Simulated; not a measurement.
# CrAlO4: results and run times by method

The system is a crystal of composition CrAlO4. A run at the r²SCAN level (6 atoms, 8×8×12 k mesh) took 33 s, on 1 thread of an Intel Xeon at 2.8 GHz (Skylake/Cascade Lake).

Cell: 6 atoms, space group Cmmm, edges of 4.467, 4.467 and 2.903 Å, angles of 90°, 90° and 91.4°, 9.65 Å³ per atom. Single points with forces and stress, run with an electronic-structure code. Settings: an 8×8×12 k mesh; no spin polarisation. Each one ran with 1 thread of an Intel Xeon at 2.8 GHz (Skylake/Cascade Lake).

| Method | Basis | Gap (eV) | Pressure (GPa) | Largest force (eV/Å) | Wall time |
| --- | --- | --- | --- | --- | --- |
| PBE | PAW, 420 eV | none | −10.0 | 0.995 | 12 s |
| r²SCAN | PAW, 500 eV | none | −17.3 | 1.160 | 33 s |

No ratio is drawn from the two times, since the runs differ in settings. The forces show that the atoms are well away from equilibrium.

The r²SCAN run was launched with `dft run input.yaml --threads 1 --pin off --max-ram 2560MiB --backend cpu --events-out ev --progress --plain --runs-dir out`.

Each time is the wall time of a single run on a host shared with other jobs, which makes it rough. The program was a development build of December 2026, and later builds may differ in speed. The results hold for the settings shown, and need not be converged.
